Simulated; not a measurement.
Bi5O2: results and run times by method

The system is a crystal of composition Bi5O2. A run at the r²SCAN level (7 atoms, 12×12×12 k mesh) took 1.8 min, on 1 thread of an Intel Xeon Platinum 8488C (Sapphire Rapids). Every run below took under ten minutes.

Cell: 7 atoms, space group I4/mmm, edges of 11.556 Å, angles of 160.2°, 160.2° and 28.1°, 25.20 Å³ per atom. Single points with forces and stress, run with an electronic-structure code. Settings: a 12×12×12 k mesh; no spin polarisation. Each one ran with 1 thread of an Intel Xeon Platinum 8488C (Sapphire Rapids).

Method  Basis        Gap (eV)  Pressure (GPa)  Largest force (eV/Å)  Wall time  Notes
PBE     PAW, 420 eV  none      0.0             0.001                 4.9 min    also bands on a path, DOS, Bader charges, populations and fields on a grid
r²SCAN  PAW, 500 eV  none      −1.9            0.368                 1.8 min

No cost ratio is given, since the runs differ in settings.

The r²SCAN run was launched with:
    dft run input.yaml --threads 1 --pin off --max-ram 2560MiB --backend cpu --events-out ev --progress --plain --runs-dir out

Each time is the wall time of a single run on a shared host, where other jobs can slow it. The program was a development build of December 2026, and later builds may differ in speed. Results belong to these settings; their convergence is not shown here.
